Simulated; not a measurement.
# The cost of calculations on CHGe2

CHGe2 has 4 atoms, and is taken here as neutral and with spin multiplicity 4, which need not be its ground state. A run at the RPA@PBE/cc-pVDZ level (73 basis functions) needed 21 s, on 1 thread of an Intel Xeon at 2.8 GHz. Every run below took under five minutes.

Neighbour distances: Ge–Ge 2.63 Å, Ge–C 1.86 Å, C–H 1.09 Å. Single points, computed with an electronic-structure code. Settings: cc-pVDZ (73 functions). Each one ran with 1 thread of an Intel Xeon at 2.8 GHz.

| Method | Energy (hartree) | Correlation energy (hartree) | Wall time | Notes |
| --- | --- | --- | --- | --- |
| BLYP | −4192.60375 | – | 18 s | unrestricted |
| PBE | −4191.82338 | – | 17 s | unrestricted |
| r²SCAN | −4192.45119 | – | 46 s | unrestricted |
| HF | −4188.97128 | – | 30 s | unrestricted |
| B3LYP | −4192.58313 | – | 12 s | unrestricted |
| HSE06 | −4191.92306 | – | 16 s | unrestricted |
| ωB97M-V | −4192.24153 | – | 61 s | unrestricted |
| B2PLYP | −4191.61505 | – | 32 s | 29 frozen orbitals; unrestricted |
| MP2 | −4189.19838 | −0.23855 | 55 s | 29 frozen orbitals; restricted open-shell |
| RPA@PBE | −4189.39019 | −0.47041 | 21 s | 29 frozen orbitals; unrestricted |

No ratio to PBE is drawn for the higher levels, because of different settings or searches for a lower state. ⟨S²⟩ of the unrestricted determinant reaches 4.14, against 3.75 for a pure spin state.

The RPA@PBE run was launched with `dft run in.yaml --threads 1 --pin off --events-out ev --progress --plain --max-ram 2393MiB`.

Times are wall-clock times, each measured once on a host shared with other jobs, which makes it rough. The times of the program are those of a development build of December 2026. Unless noted, its times include a search for a lower state from other starts. Results belong to these settings; their convergence is not shown here.
